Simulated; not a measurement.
# In15GaN16 at 2 levels of theory: results, times and hardware

The system is a periodic cell of composition In15GaN16. A run at the HSE06 level (128 atoms, 1×1×1 k mesh) took 85 s, on one NVIDIA GB200 GPU and 8 threads of an Arm Neoverse V2. Every run below took under five minutes.

Cell: 128 atoms, space group P1, edges of 14.016 Å, angles of 60°, 15.21 Å³ per atom. Single point with forces, populations and analysis of states, computed with an electronic-structure code. Settings: plane waves to 420 eV with PAW; a 1×1×1 k mesh; no spin polarisation. HSE06 took 85 s on one NVIDIA GB200 GPU and 8 threads of an Arm Neoverse V2. Result: gap 0.64 eV, largest force 0.135 eV/Å.

Starting cell: 128 atoms, space group P1, edges of 14.022 Å, angles of 60°, 15.23 Å³ per atom. Relaxation of the atoms and part of the cell, run with an electronic-structure code. Further output: populations. Settings: plane waves to 420 eV with PAW; a 1×1×1 shifted k mesh; no spin polarisation. PBEsol took 7.7 s on one NVIDIA GB200 GPU and 8 threads of an Arm Neoverse V2. Result: relaxed volume 15.21 Å³/atom, gap 1.20 eV.

The HSE06 run was launched with `dft run in.yaml --threads 8 --pin off --max-ram 118750MiB --runs-dir r --events-out ev --progress --plain --backend cuda --devices 0, --max-vram 170GiB`.

Each time is the wall time of a single run on a host shared with other jobs, which makes it rough. Other jobs may have used the GPU too. The times of the program are those of a development build of December 2026. Gaps are read on the k mesh, which can miss the band edges. The results hold for the settings shown, and need not be converged.
